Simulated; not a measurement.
# CH7AlBO at 2 levels of theory: results, times and hardware

CH7AlBO (SMILES B[O+](C)[AlH2]) has 11 atoms, and is taken here with a charge of +1 and with spin multiplicity 1. A run at the r²SCAN-D4/def2-SVP level (95 basis functions) finished in 1.6 s, on 2 threads of an Arm Neoverse V1. Every run below took under ten seconds.

Neighbour distances include: Al–O 1.85 Å, C–O 1.45 Å, B–O 1.37 Å, Al–H 1.52 Å. Single points, computed with an electronic-structure code. Each one ran with 2 threads of an Arm Neoverse V1.

| Method | Basis | Energy (hartree) | Wall time | Notes |
| --- | --- | --- | --- | --- |
| r²SCAN-D4 | def2-SVP (95 functions) | −384.27133 | 1.6 s | no search from other starts |
| HF | STO-3G (31 functions) | −378.64445 | 0.12 s |  |

No ratio is drawn from the two times, since the runs differ in settings.

The r²SCAN-D4/def2-SVP run was launched with `dft run input.yaml --threads 2 --pin off --max-ram 4350MiB --events-out events.jsonl --progress --plain --runs-dir runs`.

Each time is the wall time of a single run on a host shared with other jobs, which makes it rough. The times of the program are those of a development build of December 2026. Unless noted, its times include a search for a lower state from other starts. Results belong to these settings; their convergence is not shown here.
